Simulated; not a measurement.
# Timings for Ta2Bi2O: PBE and r²SCAN

The system is a crystal of composition Ta2Bi2O. A run at the r²SCAN level (10 atoms, 6×6×6 k mesh) took 8.8 min, on 1 thread of an Intel Xeon at 2.7 GHz. Every run below took under ten minutes.

Cell: 10 atoms, space group Cmce, edges of 7.961, 7.961 and 5.785 Å, angles of 90°, 90° and 42.6°, 24.83 Å³ per atom. Single points with forces, stress, bands on a path, DOS, Bader charges and populations, computed with an electronic-structure code. Settings: a 6×6×6 k mesh; no spin polarisation. Each run used 1 thread of an Intel Xeon at 2.7 GHz.

| Method | Basis | Gap (eV) | Pressure (GPa) | Largest force (eV/Å) | Wall time | Notes |
| --- | --- | --- | --- | --- | --- | --- |
| PBE | PAW, 420 eV | none | 0.0 | 0.001 | 7.4 min | also fields on a grid |
| r²SCAN | PAW, 500 eV | none | −2.0 | 0.325 | 8.8 min |  |

No ratio is drawn from the two times, since the runs differ in settings.

The r²SCAN run was launched with `dft run input.yaml --threads 1 --pin off --max-ram 2560MiB --backend cpu --events-out ev --progress --plain --runs-dir out`.

Each time is the wall time of a single run on a host shared with other jobs, which makes it rough. The times of the program are those of a development build of December 2026. Results belong to these settings; their convergence is not shown here.
